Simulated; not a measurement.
How long does CCSD(T) take for CH6BNSSi?

CH6BNSSi (SMILES C[SiH]1SB1N) has 11 atoms, and is taken here as neutral and with spin multiplicity 1. A run at the CCSD(T)/def2-TZVPP level (261 basis functions) needed 1.9 min, on 4 threads of an AMD EPYC 7R43 (Zen 3). Every run below took under five minutes.

Neighbour distances include: Si–S 2.17 Å, B–S 1.81 Å, Si–C 1.87 Å, B–Si 1.93 Å. Single points, run with an electronic-structure code. Each one ran with 4 threads of an AMD EPYC 7R43 (Zen 3).

Method     Basis                       Energy (hartree)  Correlation energy (hartree)  HOMO–LUMO gap (eV)  Dipole (D)  Wall time  Notes
PBE-D4     def2-TZVPP (261 functions)  −808.68170        –                             4.47                2.38        2.5 s      also forces
r²SCAN-D4  def2-TZVPP (261 functions)  −809.03524        –                             4.89                2.44        4.5 s      also forces
PBE0-D4    def2-TZVPP (261 functions)  −808.75734        –                             6.43                –           3.2 s
ωB97M-V    def2-TZVPP (261 functions)  −809.05523        –                             10.39               2.46        11 s       also forces
ωB97X-V    def2-TZVPP (261 functions)  −809.01349        –                             10.77               –           7.0 s
B2PLYP     def2-TZVPP (261 functions)  −808.79860        –                             –                   –           6.0 s      13 frozen orbitals
MP2        def2-QZVPP (491 functions)  −807.96480        −0.83473                      –                   –           23 s       13 frozen orbitals
CCSD(T)    def2-TZVPP (261 functions)  −807.96850        −0.86369                      –                   –           1.9 min    13 frozen orbitals

With matching settings and hardware, r²SCAN-D4/def2-TZVPP took about 1.8 times as long as PBE-D4/def2-TZVPP, and ωB97M-V/def2-TZVPP about 4.2 times. No ratio to PBE-D4/def2-TZVPP is drawn for the other higher levels, since the runs differ in settings.

The CCSD(T)/def2-TZVPP run was launched with:
    dft run in.yaml --threads 4 --pin off --events-out ev --progress --plain --max-ram 10444MiB

Times are wall-clock times, each measured once on a host shared with other jobs, which makes it rough. The times of the program are those of a development build of December 2026. Unless noted, its times include a search for a lower state from other starts. The results hold for the settings shown, and need not be converged.
